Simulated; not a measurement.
# What HF and r²SCAN cost for CH3FSi

CH3FSi has 6 atoms, and is taken here as neutral and with spin multiplicity 1. A run at the r²SCAN-D4/def2-SVP level (61 basis functions) finished in 4.5 s, on 1 thread of an AMD EPYC (Zen 3).

Neighbour distances: Si–C 1.83 Å, C–H 1.09 to 1.20 Å. No bond of normal length joins CH3Si and F, which come within 1.38 Å. Single points, run with an electronic-structure code. Hardware for each run: 1 thread of an AMD EPYC (Zen 3).
- r²SCAN-D4 (def2-SVP, 61 functions; no search from other starts): 4.5 s; energy −428.79838 hartree
- HF (STO-3G, 22 functions): 0.52 s; energy −422.50502 hartree

No ratio is drawn from the two times, since the runs differ in settings.

The r²SCAN-D4/def2-SVP run was launched with `dft run input.yaml --threads 1 --pin off --max-ram 2610MiB --events-out events.jsonl --progress --plain --runs-dir runs`.

Times are wall-clock times, each measured once on a shared host, where other jobs can slow it. The program was a development build of December 2026, and later builds may differ in speed. Unless noted, its times include a search for a lower state from other starts. Results belong to these settings; their convergence is not shown here.
